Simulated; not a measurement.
# How long does PBE0 take for AlSiH6SOF?

AlSiH6SOF has 11 atoms, and is taken here as neutral and with spin multiplicity 1. A geometry optimisation at the PBE0/6-31G* level (99 basis functions) finished in 86 s, on 2 threads of an Arm Neoverse V2. Every run below took under five minutes.

Neighbour distances at the start include: Al–F 1.65 Å, Si–O 1.65 Å, Al–O 1.75 Å, S–H 1.35 to 1.38 Å. No bond of normal length joins AlSiH4OF and H2S, which come within 2.21 Å. Geometry optimisation, run with an electronic-structure code. Settings: 6-31G* (99 functions). PBE0 took 86 s on 2 threads of an Arm Neoverse V2. Result: energy −1108.33570 hartree, dipole 3.88 D.

Neighbour distances at the start include: Al–F 1.71 Å, Si–O 1.69 Å, Al–O 1.73 Å, S–H 1.37 to 1.39 Å. No bond of normal length joins AlSiH4OF and H2S, which come within 2.12 Å. Geometry optimisation, computed with an electronic-structure code. Settings: cc-pVDZ (112 functions). revPBE took 41 s on 4 threads of an AMD EPYC 7R43 (Zen 3). Result: energy −1108.69308 hartree, dipole 3.38 D.

The PBE0/6-31G* run was launched with `dft run input.yaml --threads 2 --pin off --max-ram 3072MiB --backend cpu --events-out ev --progress --plain --runs-dir out`.

Times are wall-clock times, each measured once on a shared host, where other jobs can slow it. The times of the program are those of a development build of December 2026. Unless noted, its times include a search for a lower state from other starts. The results hold for the settings shown, and need not be converged.
